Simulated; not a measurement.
# Ge3Si at 9 levels of theory: results, times and hardware

Ge3Si has 4 atoms, and is taken here as neutral and with spin multiplicity 1. A run at the CCSD(T)/def2-TZVPP level (186 basis functions) took 81 s, on 4 threads of an Arm Neoverse V1, building on an earlier run. Every run below took under five minutes.

Neighbour distances: Ge–Ge 2.51 Å, Ge–Si 2.39 to 2.53 Å. Single points, run with an electronic-structure code. Settings: no search from other starts. Hardware for each run: 4 threads of an Arm Neoverse V1.

| Method | Basis | Energy (hartree) | Correlation energy (hartree) | HOMO–LUMO gap (eV) | Wall time | Notes |
| --- | --- | --- | --- | --- | --- | --- |
| PBE-D4 | def2-TZVP (181 functions) | −6519.46310 | – | 1.23 | 2.1 s | started from an earlier run |
| r²SCAN-D4 | def2-TZVP (181 functions) | −6520.46947 | – | 1.43 | 6.0 s | started from an earlier run |
| HF | 6-31G (94 functions) | −6513.93588 | – | 6.85 | 1.0 s |  |
| B3LYP-D4 | 6-31G (94 functions) | −6519.58006 | – | 2.40 | 1.7 s |  |
| PBE0-D4 | def2-TZVP (181 functions) | −6519.62607 | – | 2.72 | 3.7 s | started from an earlier run |
| ωB97M-V | def2-TZVP (181 functions) | −6520.15564 | – | 6.24 | 13 s | started from an earlier run |
| MP2 | def2-TZVP (181 functions) | −6515.83668 | −0.82116 | – | 4.5 s | 32 frozen orbitals; started from an earlier run |
| RPA@PBE | def2-TZVP (181 functions) | −6516.15354 | −1.21768 | – | 4.4 s | 32 frozen orbitals; started from an earlier run |
| CCSD(T) | def2-TZVPP (186 functions) | −6515.87154 | −0.85597 | – | 81 s | 32 frozen orbitals; started from an earlier run |

At the same numerical settings on the same kind of machine, B3LYP-D4/6-31G took about 1.7 times as long as HF/6-31G. No ratio to HF/6-31G is drawn for the other higher levels, since the runs differ in settings.

The CCSD(T)/def2-TZVPP run was launched with `dft run in.yaml --threads 4 --pin off --events-out ev --progress --plain --max-ram 4787MiB`.

Each time is the wall time of a single run on a host shared with other jobs, which makes it rough. The times of the program are those of a development build of December 2026. Results belong to these settings; their convergence is not shown here.
